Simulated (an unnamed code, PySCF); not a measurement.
# The cost of calculations on C4H4FNO

C4H4FNO (SMILES N#CC1CC(F)O1) has 11 atoms, and is taken here as neutral and with spin multiplicity 1. A run at the CCSD(T)/def2-SVP level (118 basis functions) took 21 s in the unnamed code, on 2 threads of an Intel Xeon Platinum 8488C (Sapphire Rapids).

Neighbour distances include: C–F 1.35 Å, C–O 1.40 to 1.43 Å, C–N 1.16 Å, C–C 1.46 to 1.54 Å. Single points, computed with the unnamed code. Hardware for each run: 2 threads of an Intel Xeon Platinum 8488C (Sapphire Rapids).
- MP2 (def2-TZVPP, 273 functions; 7 frozen orbitals): 11 s; energy −383.95760 hartree, correlation energy −1.30047 hartree
- CCSD(T) (def2-SVP, 118 functions; 7 frozen orbitals): 21 s; energy −383.31325 hartree, correlation energy −1.11074 hartree

No cost ratio is given, since the runs differ in settings.

Neighbour distances include: C–F 1.35 Å, C–O 1.40 to 1.43 Å, C–N 1.16 Å, C–C 1.46 to 1.54 Å. Single points, computed with PySCF 2.14.0 (with in-house routines). Settings: density fitting; continuum solvent, chloroform. Hardware for each run: 1 thread of an Intel Xeon at 2.5 GHz.
- BLYP (def2-SVPD, 178 functions): energy −384.24343 hartree, HOMO–LUMO gap 5.94 eV, dipole 5.81 D
- PBE0 (def2-TZVP, 241 functions): energy −384.33624 hartree, HOMO–LUMO gap 8.68 eV, dipole 5.86 D

Another geometry was used too. Neighbour distances include: C–F 1.36 Å, C–O 1.40 to 1.44 Å, C–N 1.14 Å, C–C 1.45 to 1.54 Å. Single point, computed with the unnamed code. Settings: def2-SVP (118 functions); no search from other starts. r²SCAN-D4 took 1.5 s on 2 threads of an Intel Xeon Platinum 8488C (Sapphire Rapids). Result: energy −384.09651 hartree, HOMO–LUMO gap 6.69 eV.

The CCSD(T)/def2-SVP run was launched with `dft run input.yaml --threads 2 --pin off --max-ram 5220MiB --events-out events.jsonl --progress --plain --runs-dir runs`.

Times are wall-clock times, each measured once on a shared host, where other jobs can slow it. The unnamed code was a development build of December 2026, and later builds may differ in speed. Unless noted, its times include a search for a lower state from other starts. The results hold for the settings shown, and need not be converged.
